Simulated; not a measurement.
# Timings for AlSiH3OBrF: r²SCAN and PBE0

AlSiH3OBrF (SMILES [F][Al]([Br])[O][SiH3]) has 8 atoms, and is taken here as neutral and with spin multiplicity 3, which need not be its ground state. A run at the PBE0/def2-TZVPD level (250 basis functions) finished in 45 s, on 2 threads of an Intel Xeon 6975P-C (Granite Rapids). Every run below took under a minute.

Neighbour distances include: Al–Br 2.23 Å, Al–F 1.66 Å, Si–O 1.66 Å, Al–O 1.67 Å. Single point, computed with an electronic-structure code. Settings: def2-TZVPD (250 functions); unrestricted. PBE0 took 45 s on 2 threads of an Intel Xeon 6975P-C (Granite Rapids). Result: energy −3282.36028 hartree.

Another geometry was used too. Neighbour distances include: Al–Br 2.23 Å, Al–F 1.64 Å, Si–O 1.65 Å, Al–O 1.65 Å. Single point, computed with an electronic-structure code. Settings: def2-SVP (111 functions); unrestricted; no search from other starts. r²SCAN-D4 took 2.5 s on 2 threads of an Intel Xeon 6975P-C (Granite Rapids). Result: energy −3282.20611 hartree.

The PBE0/def2-TZVPD run was launched with `dft run input.yaml --threads 2 --pin off --max-ram 4350MiB --events-out events.jsonl --progress --plain --runs-dir runs`.

Times are wall-clock times, each measured once on a shared host, where other jobs can slow it. The times of the program are those of a development build of December 2026. Unless noted, its times include a search for a lower state from other starts. The results hold for the settings shown, and need not be converged.
